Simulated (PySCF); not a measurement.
# C7H10N2O at 2 levels of theory: results, times and hardware

C7H10N2O (SMILES CCc1cc(C=O)nn1C) has 20 atoms, and is taken here as neutral and with spin multiplicity 1. An NMR calculation at the PBE0/pcSseg-1 level (220 basis functions) took 34 s in PySCF, on 1 thread of an Arm Neoverse V2. Every run below took under a minute.

Neighbour distances include: C–O 1.21 Å, N–N 1.32 Å, C–N 1.33 to 1.44 Å, C–C 1.38 to 1.52 Å. NMR calculations, computed with PySCF 2.14.0 (with in-house routines). Settings: pcSseg-1 (220 functions); density fitting. Each one ran with 1 thread of an Arm Neoverse V2.

| Method | Mean C shielding (ppm) | Mean H shielding (ppm) | HOMO–LUMO gap (eV) | Wall time | Notes |
| --- | --- | --- | --- | --- | --- |
| KT2 | 93.5 | 27.52 | 3.70 | 49 s |  |
| PBE0 | 87.6 | 27.44 | 5.92 | 34 s | continuum solvent, methanol |

No ratio is drawn from the two times, since the runs differ in settings.

Each time is the wall time of a single run on a shared host, where other jobs can slow it. The results hold for the settings shown, and need not be converged.
